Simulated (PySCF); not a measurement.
# What PBE0 and B3LYP cost for C5H6N2O

C5H6N2O (SMILES CC(=O)n1cccn1) has 14 atoms, and is taken here as neutral and with spin multiplicity 1. An NMR calculation at the B3LYP/pcSseg-1 level (166 basis functions) took 19 s in PySCF, on 1 thread of an Arm Neoverse V2. Every run below took under a minute.

Neighbour distances include: C–O 1.20 Å, N–N 1.34 Å, C–N 1.31 to 1.40 Å, C–C 1.36 to 1.50 Å. NMR calculations with field gradients, run with PySCF 2.14.0 (with in-house routines). Settings: pcSseg-1 (166 functions); density fitting. Hardware for each run: 1 thread of an Arm Neoverse V2.

| Method | Mean C shielding (ppm) | Mean H shielding (ppm) | HOMO–LUMO gap (eV) | Wall time | Notes |
| --- | --- | --- | --- | --- | --- |
| B3LYP | 61.4 | 26.63 | 5.95 | 19 s | continuum solvent, benzene |
| PBE0 | 67.6 | 26.55 | 6.42 | 19 s |  |

No ratio is drawn from the two times, since the runs differ in settings.

Each time is the wall time of a single run on a host shared with other jobs, which makes it rough. Results belong to these settings; their convergence is not shown here.
